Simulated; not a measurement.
# C3H5N: results and run times by method

C3H5N has 9 atoms, and is taken here as neutral and with spin multiplicity 1. A run at the CCSD(T)/def2-TZVPP level (194 basis functions) needed 62 s, on 2 threads of an Arm Neoverse V1. Every run below took under five minutes.

Neighbour distances: C–N 1.52 Å, C–C 1.29 to 1.32 Å, N–H 1.02 to 1.03 Å, C–H 1.09 Å. Single points, run with an electronic-structure code. Settings: def2-TZVPP (194 functions). Each run used 2 threads of an Arm Neoverse V1.

| Method | Energy (hartree) | Correlation energy (hartree) | HOMO–LUMO gap (eV) | Wall time | Notes |
| --- | --- | --- | --- | --- | --- |
| PBE-D4 | −171.77957 | – | – | 1.9 s |  |
| r²SCAN-D4 | −171.89080 | – | – | 3.9 s |  |
| B3LYP-D4 | −172.00974 | – | – | 2.6 s |  |
| PBE0-D4 | −171.78676 | – | 4.90 | 2.6 s |  |
| ωB97M-V | −171.91536 | – | – | 8.0 s |  |
| CCSD(T) | −171.62341 | −0.75268 | – | 62 s | 4 frozen orbitals |

On like hardware and at like settings, r²SCAN-D4 took about 2.0 times as long as PBE-D4, ωB97M-V about 4.1 times and CCSD(T) about 32 times.

The CCSD(T) run was launched with `dft run in.yaml --threads 2 --pin off --events-out ev --progress --plain --max-ram 4352MiB`.

Each time is the wall time of a single run on a host shared with other jobs, which makes it rough. The program was a development build of December 2026, and later builds may differ in speed. Unless noted, its times include a search for a lower state from other starts. The results hold for the settings shown, and need not be converged.
